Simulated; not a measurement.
# Al49N47 at 3 levels of theory: results, times and hardware

The system is a supercell of composition Al49N47. A run at the HSE06 level (96 atoms, 1×1×1 shifted k mesh) finished in 54 s, on 8 threads of an AMD EPYC 9R45 (Zen 5), building on an earlier run. Every run below took under a minute.

Cell: 96 atoms, edges of 10.842, 10.842 and 10.035 Å, angles of 90°, 90° and 120°, 10.64 Å³ per atom. Single points with forces, computed with an electronic-structure code. Settings: a 1×1×1 shifted k mesh; no spin polarisation. Each one ran with 8 threads of an AMD EPYC 9R45 (Zen 5).
- PBE (plane waves to 420 eV with PAW (an earlier set); started from an earlier run): 2.0 s; gap 0.57 eV, largest force 0.020 eV/Å
- r²SCAN (plane waves to 500 eV with PAW (an earlier set)): 5.9 s; gap 0.76 eV, largest force 0.109 eV/Å
- HSE06 (plane waves to 420 eV with PAW (an earlier set); started from an earlier run; also populations and analysis of states): 54 s; gap 1.32 eV, largest force 0.132 eV/Å

No ratio to PBE is drawn for r²SCAN or HSE06, since the runs differ in settings. From PBE to HSE06 the gap goes from 0.57 to 1.32 eV.

The HSE06 run was launched with `dft run input.yaml --threads 8 --pin off --max-ram 19783MiB --backend cpu --events-out ev --progress --plain --runs-dir out`.

Each time is the wall time of a single run on a shared host, where other jobs can slow it. The program was a development build of December 2026, and later builds may differ in speed. Gaps lie between the cell's highest filled and lowest empty level on the k mesh. The results hold for the settings shown, and need not be converged.
